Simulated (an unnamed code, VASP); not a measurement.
# NbI5: results and run times by method

The system is a crystal of composition NbI5. A relaxation of cell and atoms at the r²SCAN+rVV10 level (6 atoms, 6×6×8 k mesh) took 5.6 min in the unnamed code, on 2 threads of an Arm Neoverse V1.

Starting cell: 6 atoms, space group P-62m, edges of 8.977, 8.977 and 3.380 Å, angles of 90°, 90° and 120°, 39.31 Å³ per atom. Relaxation of cell and atoms, computed with the unnamed code. Settings: plane waves to 500 eV with PAW; a 6×6×8 k mesh; no spin polarisation. r²SCAN+rVV10 took 5.6 min on 2 threads of an Arm Neoverse V1. Result: relaxed volume 41.71 Å³/atom, no gap.

The cell is the same as at the start above. Single point with forces and stress, computed with VASP 6.6.1. Settings: plane waves to 520 eV with PAW (I, Nb_sv); a 6×6×4 k mesh; no spin polarisation; PBEsol. Result: no gap, pressure 0.0 GPa, largest force 0.007 eV/Å.

A busy host probably lengthened the run of PBEsol.

The r²SCAN+rVV10 run was launched with `dft run input.yaml --threads 2 --pin off --max-ram 2211MiB --backend cpu --events-out ev --progress --plain --runs-dir out`.

Each time is the wall time of a single run on a host shared with other jobs, which makes it rough. The times of the unnamed code are those of a development build of December 2026. The 6×6×4 mesh is coarse, and a denser one would cost more. Results belong to these settings; their convergence is not shown here.
